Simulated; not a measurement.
The cost of calculations on ZnBHO

ZnBHO has 4 atoms, and is taken here as neutral and with spin multiplicity 1. A run at the CCSD(T)/def2-TZVPP level (140 basis functions) needed 6.5 s, on 2 threads of an Arm Neoverse V1. Every run below took under ten seconds.

Neighbour distances: B–O 1.20 Å, B–H 1.17 Å. No bond of normal length joins BHO and Zn, which come within 3.56 Å. Single points, computed with an electronic-structure code. Each run used 2 threads of an Arm Neoverse V1.

Method      Basis                       Energy (hartree)  Correlation energy (hartree)  HOMO–LUMO gap (eV)  Dipole (D)  Wall time  Notes
LDA         def2-TZVPP (140 functions)  −1876.42189       –                             4.30                –           0.70 s
BLYP-D4     def2-TZVPP (140 functions)  −1880.23428       –                             4.33                –           1.2 s
B97M-V      def2-TZVPP (140 functions)  −1879.77658       –                             4.33                –           4.8 s
r²SCAN-D4   def2-TZVPP (140 functions)  −1880.06876       –                             4.77                2.42        2.8 s      also forces
HF          pcseg-2 (130 functions)     −1878.01078       –                             –                   –           0.70 s
HSE06-D4    def2-TZVPP (140 functions)  −1879.76893       –                             4.96                –           1.9 s
PBE0-D4     def2-TZVPP (140 functions)  −1879.77562       –                             5.73                –           1.5 s
r²SCANh-D4  def2-TZVPP (140 functions)  −1880.04656       –                             5.30                –           2.9 s
B2PLYP      def2-TZVPP (140 functions)  −1879.79962       –                             –                   –           2.7 s      11 frozen orbitals
MP2         def2-QZVPP (244 functions)  −1878.93989       −0.88151                      –                   –           6.5 s      11 frozen orbitals
RPA@PBE     def2-TZVPP (140 functions)  −1879.09445       −1.13368                      –                   –           2.5 s      11 frozen orbitals
CCSD(T)     def2-TZVPP (140 functions)  −1878.82577       −0.81257                      –                   –           6.5 s      11 frozen orbitals

With matching settings and hardware, B2PLYP/def2-TZVPP took about 2.2 times as long as BLYP-D4/def2-TZVPP, RPA@PBE/def2-TZVPP about 2.0 times and CCSD(T)/def2-TZVPP about 5.2 times. No ratio to BLYP-D4/def2-TZVPP is drawn for r²SCAN-D4/def2-TZVPP or MP2/def2-QZVPP, since the runs differ in settings.

The CCSD(T)/def2-TZVPP run was launched with:
    dft run in.yaml --threads 2 --pin off --events-out ev --progress --plain --max-ram 4352MiB

Times are wall-clock times, each measured once on a shared host, where other jobs can slow it. The program was a development build of December 2026, and later builds may differ in speed. Unless noted, its times include a search for a lower state from other starts. The results hold for the settings shown, and need not be converged.
